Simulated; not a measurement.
# What LDA and CCSD(T) cost for C7H12O2

C7H12O2 (SMILES CCC(=O)CC(=O)CC) has 21 atoms, and is taken here as neutral and with spin multiplicity 1. A run at the CCSD(T)/def2-TZVPP level (447 basis functions) finished in 42 s, on one NVIDIA H100 GPU and 4 threads of an AMD EPYC 7R13 (Zen 3). Every run below took under a minute.

Neighbour distances: C–O 1.21 Å, C–C 1.50 to 1.52 Å, C–H 1.09 to 1.10 Å. Single points, computed with an electronic-structure code. Each run used one NVIDIA H100 GPU and 4 threads of an AMD EPYC 7R13 (Zen 3).

| Method | Basis | Energy (hartree) | Correlation energy (hartree) | HOMO–LUMO gap (eV) | Dipole (D) | Wall time | Notes |
| --- | --- | --- | --- | --- | --- | --- | --- |
| LDA | def2-TZVPP (447 functions) | −420.95268 | – | 3.48 | – | 4.5 s |  |
| BLYP-D4 | def2-TZVPP (447 functions) | −424.46174 | – | 3.58 | – | 4.5 s |  |
| B97M-V | def2-TZVPP (447 functions) | −424.55940 | – | 4.30 | – | 4.5 s |  |
| r²SCAN-D4 | def2-TZVPP (447 functions) | −424.35545 | – | 4.02 | 1.46 | 6.5 s | also forces |
| CAM-B3LYP-D4 | def2-TZVPP (447 functions) | −424.40032 | – | 8.82 | – | 9.0 s |  |
| HSE06-D4 | def2-TZVPP (447 functions) | −424.08497 | – | 5.37 | – | 7.0 s |  |
| PBE0-D4 | def2-TZVPP (447 functions) | −424.10943 | – | 6.16 | – | 5.5 s |  |
| B2PLYP | def2-TZVPP (447 functions) | −424.23797 | – | – | – | 9.0 s | 9 frozen orbitals |
| MP2 | def2-QZVPP (873 functions) | −423.72755 | −1.74374 | – | – | 9.5 s | 9 frozen orbitals |
| RPA@PBE | def2-TZVPP (447 functions) | −424.50268 | −2.63739 | – | – | 6.5 s | 9 frozen orbitals |
| CCSD(T) | def2-TZVPP (447 functions) | −423.72949 | −1.76473 | – | – | 42 s | 9 frozen orbitals |

No ratio to LDA/def2-TZVPP is drawn for the higher levels, because of different settings or a GPU on a shared host.

The CCSD(T)/def2-TZVPP run was launched with `dft run in.yaml --threads 4 --pin off --events-out ev --progress --plain --max-ram 66560MiB --backend cuda --devices 0, --max-vram 37GiB`.

Each time is the wall time of a single run on a shared host, where other jobs can slow it. Other jobs may have used the GPU too. The times of the program are those of a development build of December 2026. Unless noted, its times include a search for a lower state from other starts. The results hold for the settings shown, and need not be converged.
